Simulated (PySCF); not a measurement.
# The cost of calculations on C2H8AsB

C2H8AsB (SMILES CCB[AsH2]) has 12 atoms, and is taken here as neutral and with spin multiplicity 1. An NMR calculation at the PBE0/pcSseg-1 level (132 basis functions) needed 7.9 s in PySCF, on 1 thread of an Intel Xeon 6975P-C (Granite Rapids). Every run below took under ten seconds.

Neighbour distances include: B–As 2.00 Å, C–C 1.53 Å, B–C 1.57 Å, As–H 1.50 Å. NMR calculations, run with PySCF 2.14.0 (with in-house routines). Settings: density fitting. Hardware for each run: 1 thread of an Intel Xeon 6975P-C (Granite Rapids).

| Method | Basis | Mean C shielding (ppm) | Mean H shielding (ppm) | HOMO–LUMO gap (eV) | Wall time | Notes |
| --- | --- | --- | --- | --- | --- | --- |
| CAM-B3LYP | STO-3G (41 functions) | 213.3 | 30.84 | 9.19 | 2.5 s |  |
| PBE0 | pcSseg-1 (132 functions) | 162.8 | 28.77 | 5.84 | 7.9 s | also field gradients |

No ratio is drawn from the two times, since the runs differ in settings.

Times are wall-clock times, each measured once on a host shared with other jobs, which makes it rough. The results hold for the settings shown, and need not be converged.
